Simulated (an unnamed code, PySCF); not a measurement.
# What PBE and CCSD(T) cost for VH3SO3

VH3SO3 has 8 atoms, and is taken here as neutral and with spin multiplicity 1. A run at the CCSD(T)/def2-TZVP level (193 basis functions) took 2.2 min in the unnamed code, on 4 threads of an Arm Neoverse V1, building on an earlier run.

Neighbour distances: V–S 2.02 Å, V–O 1.75 Å, O–H 0.97 Å. Single points, run with the unnamed code. Settings: no search from other starts. Hardware for each run: 4 threads of an Arm Neoverse V1.

| Method | Basis | Energy (hartree) | Correlation energy (hartree) | HOMO–LUMO gap (eV) | Wall time | Notes |
| --- | --- | --- | --- | --- | --- | --- |
| PBE-D4 | def2-TZVP (193 functions) | −1569.37366 | – | 3.26 | 2.0 s | started from an earlier run |
| revPBE-D4 | def2-TZVP (193 functions) | −1569.76306 | – | 3.27 | 2.0 s | started from an earlier run |
| B97M-V | def2-TZVP (193 functions) | −1569.55947 | – | 3.56 | 8.0 s | started from an earlier run |
| r²SCAN-D4 | def2-TZVP (193 functions) | −1569.82108 | – | 3.52 | 4.6 s | started from an earlier run |
| HF | STO-3G (45 functions) | −1549.76421 | – | 13.06 | 0.20 s |  |
| CAM-B3LYP-D4 | def2-TZVP (193 functions) | −1569.91599 | – | 7.63 | 3.7 s | started from an earlier run |
| LC-ωPBE | def2-TZVP (193 functions) | −1569.48548 | – | 10.02 | 2.8 s | started from an earlier run |
| r²SCAN0-D4 | def2-TZVP (193 functions) | −1569.69478 | – | 5.44 | 6.0 s | started from an earlier run |
| B2PLYP | def2-TZVP (193 functions) | −1569.52676 | – | – | 5.5 s | 13 frozen orbitals; started from an earlier run |
| RPA@PBE | def2-TZVP (193 functions) | −1568.88352 | −2.13883 | – | 4.4 s | 13 frozen orbitals; started from an earlier run |
| CCSD(T) | def2-TZVP (193 functions) | −1568.37334 | −1.50712 | – | 2.2 min | 13 frozen orbitals; started from an earlier run |

No ratio to PBE-D4/def2-TZVP is drawn for the higher levels, because of a start from an earlier run.

Another geometry was used too. Neighbour distances: V–S 2.00 Å, V–O 1.75 to 1.76 Å, O–H 0.96 Å. Single point, run with PySCF 2.14.0. Settings: 6-31G** (109 functions), MP2 (13 frozen orbitals). Result: energy −1567.83020 hartree, correlation energy −1.18921 hartree.

The CCSD(T)/def2-TZVP run was launched with `dft run in.yaml --threads 4 --pin off --events-out ev --progress --plain --max-ram 3916MiB`.

Times are wall-clock times, each measured once on a host shared with other jobs, which makes it rough. The times of the unnamed code are those of a development build of December 2026. Results belong to these settings; their convergence is not shown here.
